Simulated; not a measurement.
The cost of calculations on Sn16Se15F

The system is a supercell of composition Sn16Se15F with a charge of −1 per cell. A run at the HSE06 level (32 atoms, 1×1×1 shifted k mesh) finished in 27 s, on one NVIDIA H100 GPU and 2 threads of an AMD EPYC 7R13 (Zen 3), building on an earlier run.

Cell: 32 atoms, edges of 11.812, 8.416 and 9.117 Å, angles of 90°, 28.32 Å³ per atom. Single points with forces, run with an electronic-structure code. Settings: a 1×1×1 shifted k mesh; no spin polarisation. Hardware for each run: one NVIDIA H100 GPU and 2 threads of an AMD EPYC 7R13 (Zen 3).

Method  Basis                         Gap (eV)  Largest force (eV/Å)  Wall time  Notes
PBE     PAW (an earlier set), 550 eV  0.82      0.026                 5.9 s
r²SCAN  PAW (an earlier set), 500 eV  0.97      0.387                 12 s
HSE06   PAW (an earlier set), 420 eV  1.22      0.384                 27 s       started from an earlier run; also populations and analysis of states

No ratio to PBE is drawn for r²SCAN or HSE06, since the runs differ in settings. At one k point in this cell, the results of HSE06 may be off.

Times are wall-clock times, each measured once on a host shared with other jobs, which makes it rough. Other jobs may have used the GPU too. The times of the program are those of a development build of December 2026. Gaps lie between the cell's highest filled and lowest empty level on the k mesh. The 1×1×1 mesh is coarse, and a denser one would cost more. Results belong to these settings; their convergence is not shown here.
